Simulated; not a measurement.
# HfCu2Zn: results and run times by method

The system is a crystal of composition HfCu2Zn. A relaxation of cell and atoms at the r²SCAN level (4 atoms, 14×14×14 k mesh) needed 4.1 min, on 1 thread of an Arm Neoverse V1. Every run below took under five minutes.

Starting cell: 4 atoms, space group Fm-3m, edges of 4.376 Å, angles of 60°, 14.81 Å³ per atom. Relaxations of cell and atoms, computed with an electronic-structure code. Settings: a 14×14×14 k mesh; no spin polarisation. Hardware for each run: 1 thread of an Arm Neoverse V1.
- PBE (plane waves to 420 eV with PAW): 48 s; relaxed volume 14.80 Å³/atom, no gap
- r²SCAN (plane waves to 500 eV with PAW): 4.1 min; relaxed volume 14.31 Å³/atom, no gap

No cost ratio is given, since the runs differ in settings.

The r²SCAN run was launched with `dft run input.yaml --threads 1 --pin off --max-ram 2560MiB --backend cpu --events-out ev --progress --plain --runs-dir out`.

Each time is the wall time of a single run on a host shared with other jobs, which makes it rough. The program was a development build of December 2026, and later builds may differ in speed. Results belong to these settings; their convergence is not shown here.
